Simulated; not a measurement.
# What PBE and HSE06 cost for Hf18SnH2O37Cl4

The system is a slab of composition Hf18SnH2O37Cl4. A run at the HSE06-D3(BJ) level (62 atoms, 1×1×1 k mesh) took 24 s, on one NVIDIA H100 GPU and 4 threads of an AMD EPYC 7R13 (Zen 3).

Cell: 62 atoms, edges of 10.776, 10.776 and 19.899 Å, angles of 90°, 90° and 60°. Single points, run with an electronic-structure code. Settings: a 1×1×1 k mesh; no spin polarisation. Hardware for each run: one NVIDIA H100 GPU and 4 threads of an AMD EPYC 7R13 (Zen 3).

| Method | Basis | Gap (eV) | Largest force (eV/Å) | Wall time | Notes |
| --- | --- | --- | --- | --- | --- |
| PBE-D3(BJ) | PAW, 420 eV | 3.10 | 1.166 | 7.6 s | also forces |
| r²SCAN+rVV10 | PAW, 500 eV | 3.60 | 1.341 | 14 s | also forces |
| HSE06-D3(BJ) | PAW, 420 eV | 4.59 | – | 24 s |  |

No ratio to PBE-D3(BJ) is drawn for r²SCAN+rVV10 or HSE06-D3(BJ), since the runs differ in settings. From PBE-D3(BJ) to HSE06-D3(BJ) the gap goes from 3.10 to 4.59 eV. The forces show that the atoms are well away from equilibrium.

Each time is the wall time of a single run on a shared host, where other jobs can slow it. Other jobs may have used the GPU too. The times of the program are those of a development build of December 2026. Gaps lie between the cell's highest filled and lowest empty level on the k mesh. Results belong to these settings; their convergence is not shown here.
